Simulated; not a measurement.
How long does RPA@PBE take for Y3?

Y3 has 3 atoms, and is taken here with a charge of +1 and with spin multiplicity 5, which need not be its ground state. A run at the RPA@PBE/def2-TZVP level (120 basis functions) needed 7.0 s, on 4 threads of an Arm Neoverse V1, building on an earlier run. Every run below took under five minutes.

Neighbour distances: Y–Y 3.11 to 3.14 Å. Single points, computed with an electronic-structure code. Settings: def2-TZVP (120 functions); unrestricted; no search from other starts; core potential; started from an earlier run. Hardware for each run: 4 threads of an Arm Neoverse V1.

Method        Energy (hartree)  Correlation energy (hartree)  Wall time  Notes
PBE-D4        −114.63054        –                             9.0 s
r²SCAN-D4     −114.64666        –                             21 s
HF            −113.34519        –                             2.5 s
BHLYP-D4      −114.36405        –                             12 s
CAM-B3LYP-D4  −114.45182        –                             14 s
ωB97M-V       −114.33667        –                             97 s
RPA@PBE       −114.30763        −1.03954                      7.0 s      no frozen orbitals

No ratio to PBE-D4 is drawn for the higher levels, because of a start from an earlier run. ⟨S²⟩ of the unrestricted determinant reaches 7.18, against 6.00 for a pure spin state.

The RPA@PBE run was launched with:
    dft run in.yaml --threads 4 --pin off --events-out ev --progress --plain --max-ram 3916MiB

Times are wall-clock times, each measured once on a host shared with other jobs, which makes it rough. The program was a development build of December 2026, and later builds may differ in speed. The results hold for the settings shown, and need not be converged.
